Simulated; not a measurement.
# The cost of calculations on HfNH5O3

HfNH5O3 (SMILES [NH2][Hf]([OH])([OH])[OH]) has 10 atoms, and is taken here as neutral and with spin multiplicity 1. A run at the CCSD(T)/def2-TZVPP level (250 basis functions) took 4.6 min, on 4 threads of an Arm Neoverse V2.

Neighbour distances: Hf–O 1.94 Å, Hf–N 2.04 Å, O–H 0.95 Å, N–H 1.01 Å. Single points, run with an electronic-structure code. Settings: def2-TZVPP (250 functions); core potential. Each one ran with 4 threads of an Arm Neoverse V2.

| Method | Energy (hartree) | Correlation energy (hartree) | HOMO–LUMO gap (eV) | Dipole (D) | Wall time | Notes |
| --- | --- | --- | --- | --- | --- | --- |
| BLYP-D4 | −331.77846 | – | 4.75 | – | 1.9 s |  |
| revPBE-D4 | −331.80529 | – | 4.91 | – | 1.9 s |  |
| B97M-V | −331.76070 | – | 5.31 | – | 8.5 s |  |
| r²SCAN-D4 | −331.72178 | – | 5.79 | 0.53 | 4.7 s | also forces |
| BHLYP-D4 | −331.59565 | – | 8.85 | – | 2.9 s |  |
| HSE06-D4 | −331.50445 | – | 6.29 | – | 2.9 s |  |
| PBE0-D4 | −331.51910 | – | 7.04 | – | 2.5 s |  |
| B2PLYP | −331.55063 | – | – | – | 5.5 s | 4 frozen orbitals |
| MP2 | −331.08597 | −1.27006 | – | – | 8.0 s | 4 frozen orbitals; also forces |
| RPA@PBE | −331.65556 | −1.91459 | – | – | 6.5 s | 4 frozen orbitals |
| CCSD(T) | −331.13869 | −1.32273 | – | – | 4.6 min | 4 frozen orbitals |

On like hardware and at like settings, B2PLYP took about 2.9 times as long as BLYP-D4, RPA@PBE about 3.4 times and CCSD(T) about 140 times. No ratio to BLYP-D4 is drawn for r²SCAN-D4 or MP2, since the runs differ in settings.

The CCSD(T) run was launched with `dft run in.yaml --threads 4 --pin off --events-out ev --progress --plain --max-ram 10444MiB`.

Each time is the wall time of a single run on a shared host, where other jobs can slow it. The program was a development build of December 2026, and later builds may differ in speed. Unless noted, its times include a search for a lower state from other starts. The results hold for the settings shown, and need not be converged.
